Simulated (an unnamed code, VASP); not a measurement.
# What PBE and HSE06 cost for MgS

The system is a crystal of composition MgS. A run at the HSE06 level (2 atoms, 6×6×6 k mesh) took 28 min in VASP, with 1 MPI rank on an Intel Xeon Platinum 8259CL (Cascade Lake).

Cell: 2 atoms, space group Pm-3m, edges of 3.263 Å, angles of 90°, 17.37 Å³ per atom. Single points, computed with VASP 6.6.1. Settings: plane waves to 520 eV with PAW (Mg, S); no spin polarisation.

| Method | k mesh | Gap (eV) | Pressure (GPa) | Wall time | Hardware |
| --- | --- | --- | --- | --- | --- |
| PBE | 8×8×8 | none | 0.5 | 16 s | 1 MPI rank, Intel Xeon 6975P-C (Granite Rapids) |
| r²SCAN | 8×8×8 | 0.13 | −0.4 | 69 s | 1 MPI rank, Intel Xeon 6975P-C (Granite Rapids) |
| HSE06 | 6×6×6 | 0.04 | −0.8 | 28 min | 1 MPI rank, Intel Xeon Platinum 8259CL (Cascade Lake) |

With matching settings and hardware, r²SCAN took about 4.4 times as long as PBE. No ratio to PBE is drawn for HSE06, since the runs differ in hardware and settings. r²SCAN gives a gap of 0.13 eV where PBE gives none. The times of r²SCAN and HSE06 include a first step with PBE, which took 14 s and 8.3 s.

The cell is the same as above. Single points with forces and stress, computed with the unnamed code. Settings: no spin polarisation.

| Method | Basis | k mesh | Gap (eV) | Pressure (GPa) | Notes |
| --- | --- | --- | --- | --- | --- |
| PBE | PAW, 420 eV | 6×6×6 | 0.02 | 0.7 | also fields on a grid |
| r²SCAN | PAW, 500 eV | 6×6×6 | 0.11 | −0.1 |  |
| HSE06 | PAW, 420 eV | 4×4×4 | 0.04 | 0.0 |  |

No ratio to PBE is drawn for r²SCAN or HSE06, since the runs differ in hardware and settings.

Starting cell: 2 atoms, space group Pm-3m, edges of 3.274 Å, angles of 90°, 17.55 Å³ per atom. Relaxations of cell and atoms, run with VASP 6.6.1. Settings: plane waves to 600 eV with PAW (Mg, S); an 8×8×8 k mesh; no spin polarisation. Hardware for each run: 1 MPI rank on an Intel Xeon Platinum 8259CL (Cascade Lake).

| Method | Relaxed volume (Å³/atom) | Gap (eV) | Wall time |
| --- | --- | --- | --- |
| PBEsol | 17.03 | none | 38 s |
| r²SCAN | 17.27 | 0.13 | 3.7 min |

No ratio is drawn from the two times, since the runs differ in settings. The cell relaxes to 17.27 Å³ per atom with r²SCAN, against 17.03 with PBEsol. The time of r²SCAN includes a first step with PBE, which took 19 s.

Each step of the HSE06 (VASP) run was launched with `mpirun -np 1 vasp_std > vasp.out`.

Times are wall-clock times, each measured once on a host shared with other jobs, which makes it rough. Gaps are read on the k mesh, which can miss the band edges. The results hold for the settings shown, and need not be converged.
